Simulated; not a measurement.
# CHClSi at 6 levels of theory: results, times and hardware

CHClSi has 4 atoms, and is taken here as neutral and with spin multiplicity 1. A run at the CCSD(T)/def2-TZVPP level (129 basis functions) finished in 6.5 s, on 2 threads of an Arm Neoverse V1.

Neighbour distances: C–Cl 1.65 Å, Si–C 1.64 Å, Cl–H 1.33 Å. Single points, computed with an electronic-structure code. Settings: def2-TZVPP (129 functions). Hardware for each run: 2 threads of an Arm Neoverse V1.
- PBE-D4: 1.1 s; energy −787.85763 hartree
- r²SCAN-D4: 2.7 s; energy −788.14906 hartree
- B3LYP-D4: 1.6 s; energy −788.26937 hartree
- PBE0-D4: 1.5 s; energy −787.90937 hartree, HOMO–LUMO gap 4.18 eV
- ωB97M-V: 5.5 s; energy −788.17051 hartree
- CCSD(T) (11 frozen orbitals): 6.5 s; energy −787.20407 hartree, correlation energy −0.51967 hartree

With matching settings and hardware, r²SCAN-D4 took about 2.5 times as long as PBE-D4, ωB97M-V about 5.2 times and CCSD(T) about 6.2 times.

The CCSD(T) run was launched with `dft run in.yaml --threads 2 --pin off --events-out ev --progress --plain --max-ram 4352MiB`.

Times are wall-clock times, each measured once on a host shared with other jobs, which makes it rough. The times of the program are those of a development build of December 2026. Unless noted, its times include a search for a lower state from other starts. The results hold for the settings shown, and need not be converged.
